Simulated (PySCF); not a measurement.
# How long does PBE0 take for C2H10N2SSi?

C2H10N2SSi (SMILES CS[Si](C)(N)N) has 16 atoms, and is taken here as neutral and with spin multiplicity 1. An NMR calculation at the PBE0/pcSseg-1 level (166 basis functions) took 12 s in PySCF, on 1 thread of an AMD EPYC 9B45 (Zen 5).

Neighbour distances include: Si–S 2.17 Å, C–S 1.82 Å, Si–N 1.73 Å, Si–C 1.89 Å. NMR calculations, run with PySCF 2.14.0 (with in-house routines). Settings: pcSseg-1 (166 functions); density fitting.

| Method | Mean C shielding (ppm) | Mean H shielding (ppm) | HOMO–LUMO gap (eV) | Wall time | Hardware | Notes |
| --- | --- | --- | --- | --- | --- | --- |
| OLYP | 175.7 | 30.82 | 5.23 | 27 s | 1 thread, Arm Neoverse V1 |  |
| PBE0 | 180.1 | 30.77 | 7.50 | 12 s | 1 thread, AMD EPYC 9B45 (Zen 5) | also field gradients |
| WP04 | 166.6 | 30.91 | 6.88 | 12 s | 1 thread, AMD EPYC 9B45 (Zen 5) | continuum solvent, chloroform |

No ratio to OLYP is drawn for PBE0 or WP04, since the runs differ in hardware and settings.

Each time is the wall time of a single run on a host shared with other jobs, which makes it rough. The results hold for the settings shown, and need not be converged.
